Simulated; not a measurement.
# How long does CCSD(T) take for Li2Al3?

Li2Al3 has 5 atoms, and is taken here as neutral and with spin multiplicity 2. A run at the CCSD(T)/def2-TZVPP level (164 basis functions) needed 67 s, on 2 threads of an Arm Neoverse V1, building on an earlier run.

Neighbour distances: Al–Al 2.51 to 2.75 Å, Li–Al 2.65 to 2.95 Å. Single points, computed with an electronic-structure code. Settings: unrestricted; no search from other starts; started from an earlier run. Hardware for each run: 2 threads of an Arm Neoverse V1.

| Method | Basis | Energy (hartree) | Correlation energy (hartree) | Dipole (D) | Wall time | Notes |
| --- | --- | --- | --- | --- | --- | --- |
| PBE-D4 | def2-TZVP (139 functions) | −741.87933 | – | 6.67 | 5.5 s | also forces |
| r²SCAN-D4 | def2-TZVP (139 functions) | −742.22482 | – | – | 25 s |  |
| B3LYP-D4 | def2-TZVP (139 functions) | −742.38638 | – | – | 6.0 s |  |
| LC-ωPBE | def2-TZVP (139 functions) | −741.99080 | – | – | 15 s |  |
| PBE0-D4 | def2-TZVP (139 functions) | −741.94391 | – | – | 14 s |  |
| CCSD(T) | def2-TZVPP (164 functions) | −740.96647 | −0.34819 | – | 67 s | 15 frozen orbitals |

No ratio to PBE-D4/def2-TZVP is drawn for the higher levels, since the runs differ in settings. ⟨S²⟩ of the unrestricted determinant reaches 1.52, against 0.75 for a pure spin state. The T1 diagnostic reaches 0.083, so coupled cluster is less dependable here than usual.

The CCSD(T)/def2-TZVPP run was launched with `dft run in.yaml --threads 2 --pin off --events-out ev --progress --plain --max-ram 4352MiB`.

Each time is the wall time of a single run on a host shared with other jobs, which makes it rough. The program was a development build of December 2026, and later builds may differ in speed. The results hold for the settings shown, and need not be converged.
